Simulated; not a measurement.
# Timings for C11H3F6N3S3: PBE and PBE0

C11H3F6N3S3 has 26 atoms, and is taken here with a charge of +1 and with spin multiplicity 2. A run at the PBE0-D4/def2-TZVP level (749 basis functions) finished in 20 s, on one NVIDIA H100 GPU and 2 threads of an AMD EPYC 7R13 (Zen 3). Every run below took under a minute.

Neighbour distances include: C–S 1.73 to 1.76 Å, C–F 1.33 to 1.34 Å, C–N 1.30 to 1.36 Å, C–C 1.38 to 1.51 Å. Single points, computed with an electronic-structure code. Settings: def2-TZVP (749 functions); unrestricted; no search from other starts; density fitting. Each one ran with one NVIDIA H100 GPU and 2 threads of an AMD EPYC 7R13 (Zen 3).

| Method | Energy (hartree) | Wall time | Notes |
| --- | --- | --- | --- |
| PBE-D4 | −2377.42224 | 18 s | started from an earlier run |
| PBE0-D4 | −2377.49470 | 20 s |  |

No cost ratio is given, since the runs differ in settings. A busy host probably lengthened the run of PBE-D4.

The PBE0-D4 run was launched with `dft run in.yaml --threads 2 --pin off --events-out ev --progress --plain --max-ram 32768MiB --backend cuda --devices 0, --max-vram 18GiB`.

Times are wall-clock times, each measured once on a host shared with other jobs, which makes it rough. Other jobs may have used the GPU too. The program was a development build of December 2026, and later builds may differ in speed. Results belong to these settings; their convergence is not shown here.
